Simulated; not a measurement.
# C2H7BN2 at 8 levels of theory: results, times and hardware

C2H7BN2 (SMILES BC=NCN) has 12 atoms, and is taken here as neutral and with spin multiplicity 1. A run at the CCSD(T)/def2-TZVPP level (253 basis functions) finished in 2.8 min, on 4 threads of an Arm Neoverse V1. Every run below took under five minutes.

Neighbour distances include: C–N 1.28 to 1.45 Å, B–C 1.55 Å, N–H 1.01 Å, C–H 1.10 Å. Single points, computed with an electronic-structure code. Hardware for each run: 4 threads of an Arm Neoverse V1.

| Method | Basis | Energy (hartree) | Correlation energy (hartree) | HOMO–LUMO gap (eV) | Dipole (D) | Wall time | Notes |
| --- | --- | --- | --- | --- | --- | --- | --- |
| PBE-D4 | def2-TZVPP (253 functions) | −214.52136 | – | 2.57 | 3.21 | 3.3 s | also forces |
| r²SCAN-D4 | def2-TZVPP (253 functions) | −214.66879 | – | 3.11 | 3.12 | 5.5 s | also forces |
| B3LYP-D4 | def2-TZVPP (253 functions) | −214.82527 | – | 4.61 | 3.01 | 6.5 s | also forces |
| PBE0-D4 | def2-TZVPP (253 functions) | −214.54195 | – | 5.05 | – | 3.8 s |  |
| ωB97X-V | def2-TZVPP (253 functions) | −214.73564 | – | 9.72 | – | 9.0 s |  |
| B2PLYP | def2-TZVPP (253 functions) | −214.61322 | – | – | – | 8.0 s | 5 frozen orbitals |
| MP2 | def2-QZVPP (495 functions) | −214.33074 | −0.89983 | – | – | 40 s | 5 frozen orbitals |
| CCSD(T) | def2-TZVPP (253 functions) | −214.34279 | −0.92197 | – | – | 2.8 min | 5 frozen orbitals |

With matching settings and hardware, r²SCAN-D4/def2-TZVPP took about 1.7 times as long as PBE-D4/def2-TZVPP, and B3LYP-D4/def2-TZVPP about 2.0 times. No ratio to PBE-D4/def2-TZVPP is drawn for the other higher levels, since the runs differ in settings.

The CCSD(T)/def2-TZVPP run was launched with `dft run in.yaml --threads 4 --pin off --events-out ev --progress --plain --max-ram 10444MiB`.

Times are wall-clock times, each measured once on a shared host, where other jobs can slow it. The program was a development build of December 2026, and later builds may differ in speed. Unless noted, its times include a search for a lower state from other starts. Results belong to these settings; their convergence is not shown here.
